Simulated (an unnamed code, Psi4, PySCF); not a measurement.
# Timings for C2H3O: PBE, CCSD(T) and more

C2H3O has 6 atoms, and is taken here with a charge of −1 and with spin multiplicity 1. A run at the CCSD(T)/aug-cc-pVDZ level (96 basis functions) finished in 20 s in the unnamed code, on 1 thread of an Arm Neoverse V2.

Neighbour distances: C–O 1.23 Å, C–C 1.42 Å, C–H 1.08 to 1.11 Å. Single points, computed with the unnamed code. Settings: aug-cc-pVDZ (96 functions). Each one ran with 1 thread of an Arm Neoverse V2.

| Method | Energy (hartree) | Correlation energy (hartree) | HOMO–LUMO gap (eV) | Wall time | Notes |
| --- | --- | --- | --- | --- | --- |
| PBE | −153.07252 | – | 1.74 | 4.8 s |  |
| SVWN5 | −151.98653 | – | 1.95 | 3.3 s |  |
| r²SCAN | −153.16575 | – | 2.33 | 8.4 s |  |
| HF | −152.32555 | – | 6.06 | 2.2 s |  |
| B3LYP | −153.25709 | – | 2.73 | 5.4 s |  |
| PBE0 | −153.07404 | – | 3.04 | 5.1 s |  |
| ωB97X | −153.20696 | – | 6.33 | 17 s |  |
| B2PLYP | −153.10522 | – | – | 7.5 s | 3 frozen orbitals |
| MP2 | −152.82096 | −0.49541 | – | 2.5 s | 3 frozen orbitals |
| CCSD(T) | −152.85960 | −0.53405 | – | 20 s | 3 frozen orbitals |

On like hardware and at like settings, r²SCAN took about 1.7 times as long as PBE, PBE0 about 1.1 times and MP2 about 0.52 times. A ratio under one can come from fewer iterations or a quieter host. No ratio to PBE is drawn for B2PLYP or CCSD(T), since the runs differ in settings. The highest filled level lies above zero in at least one run, where the extra charge is then held only by the finite basis. MP2 gives 93 % of the correlation energy of CCSD(T).

The geometry is the same as above. Single points, computed with Psi4 1.11. Settings: aug-cc-pVDZ (96 functions).

| Method | Energy (hartree) | Correlation energy (hartree) | HOMO–LUMO gap (eV) | Notes |
| --- | --- | --- | --- | --- |
| M06-L | −153.22613 | – | 1.98 | also forces |
| M06-2X | −153.18329 | – | 3.92 | also forces |
| DSD-PBEP86 | −152.94939 | – | – | 3 frozen orbitals; density fitting for correlation |
| MP3 | −152.83204 | −0.50649 | – | 3 frozen orbitals |

With matching settings and hardware, M06-2X took about as long as M06-L. No ratio to M06-L is drawn for DSD-PBEP86 or MP3, since the runs differ in hardware and settings. The highest filled level lies above zero in at least one run, where the extra charge is then held only by the finite basis.

Another geometry was used too. Neighbour distances: C–O 1.26 Å, C–C 1.39 Å, C–H 1.10 to 1.14 Å. Single points, computed with PySCF 2.14.0 (with in-house routines). Settings: ma-def2-TZVP (123 functions); density fitting. Hardware for each run: 1 thread of an Arm Neoverse V2.

| Method | Energy (hartree) | HOMO–LUMO gap (eV) |
| --- | --- | --- |
| PBE-D3(BJ) | −153.12281 | 2.35 |
| r²SCAN-D3(BJ) | −153.21308 | 3.04 |
| HF | −152.36875 | 7.19 |
| B3LYP-D3(BJ) | −153.31111 | 3.41 |

No ratio to PBE-D3(BJ) is drawn for r²SCAN-D3(BJ) or B3LYP-D3(BJ), because of different settings or a very short run. The highest filled level lies above zero in at least one run, where the extra charge is then held only by the finite basis.

The CCSD(T)/aug-cc-pVDZ run was launched with `dft run input.yaml --threads 1 --pin off --max-ram 2610MiB --events-out events.jsonl --progress --plain --runs-dir runs`.

Times are wall-clock times, each measured once on a host shared with other jobs, which makes it rough. The unnamed code was a development build of December 2026, and later builds may differ in speed. Unless noted, its times include a search for a lower state from other starts. The results hold for the settings shown, and need not be converged.
